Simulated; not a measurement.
# How long does r²SCAN take for Si2N3H7?

Si2N3H7 (SMILES N=[SiH]N[SiH2]N) has 12 atoms, and is taken here as neutral and with spin multiplicity 1. A run at the r²SCAN-D4/def2-SVP level (113 basis functions) needed 5.1 s, on 2 threads of an Intel Xeon at 2.5 GHz (Skylake/Cascade Lake). Every run below took under ten seconds.

Neighbour distances: Si–N 1.61 to 1.75 Å, Si–H 1.44 to 1.46 Å, N–H 1.01 Å. Single points, run with an electronic-structure code. Each one ran with 2 threads of an Intel Xeon at 2.5 GHz (Skylake/Cascade Lake).
- r²SCAN-D4 (def2-SVP, 113 functions; no search from other starts): 5.1 s; energy −747.04447 hartree
- HF (STO-3G, 40 functions): 1.4 s; energy −736.46593 hartree

No cost ratio is given, since the runs differ in settings.

The r²SCAN-D4/def2-SVP run was launched with `dft run input.yaml --threads 2 --pin off --max-ram 4350MiB --events-out events.jsonl --progress --plain --runs-dir runs`.

Each time is the wall time of a single run on a host shared with other jobs, which makes it rough. The times of the program are those of a development build of December 2026. Unless noted, its times include a search for a lower state from other starts. Results belong to these settings; their convergence is not shown here.
